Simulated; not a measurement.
# How long does CCSD(T) take for CH4OSi?

CH4OSi has 7 atoms, and is taken here as neutral and with spin multiplicity 1. A run at the CCSD(T)/def2-TZVPP level (160 basis functions) needed 16 s, on 2 threads of an Intel Xeon Platinum 8175M (Skylake). Every run below took under a minute.

Neighbour distances include: Si–C 1.74 Å, C–O 1.61 Å, Si–H 1.52 Å, O–H 0.97 to 0.98 Å. Single points, run with an electronic-structure code. Settings: def2-TZVPP (160 functions). Hardware for each run: 2 threads of an Intel Xeon Platinum 8175M (Skylake).

| Method | Energy (hartree) | Correlation energy (hartree) | HOMO–LUMO gap (eV) | Wall time | Notes |
| --- | --- | --- | --- | --- | --- |
| PBE-D4 | −404.85666 | – | – | 1.5 s |  |
| r²SCAN-D4 | −405.04165 | – | – | 2.4 s |  |
| B3LYP-D4 | −405.16363 | – | – | 2.0 s |  |
| PBE0-D4 | −404.88089 | – | 5.35 | 1.9 s |  |
| ωB97M-V | −405.06508 | – | – | 5.5 s |  |
| CCSD(T) | −404.46835 | −0.58548 | – | 16 s | 7 frozen orbitals |

On like hardware and at like settings, r²SCAN-D4 took about 1.6 times as long as PBE-D4, ωB97M-V about 3.7 times and CCSD(T) about 10 times.

The CCSD(T) run was launched with `dft run in.yaml --threads 2 --pin off --events-out ev --progress --plain --max-ram 4352MiB`.

Times are wall-clock times, each measured once on a shared host, where other jobs can slow it. The program was a development build of December 2026, and later builds may differ in speed. Unless noted, its times include a search for a lower state from other starts. The results hold for the settings shown, and need not be converged.
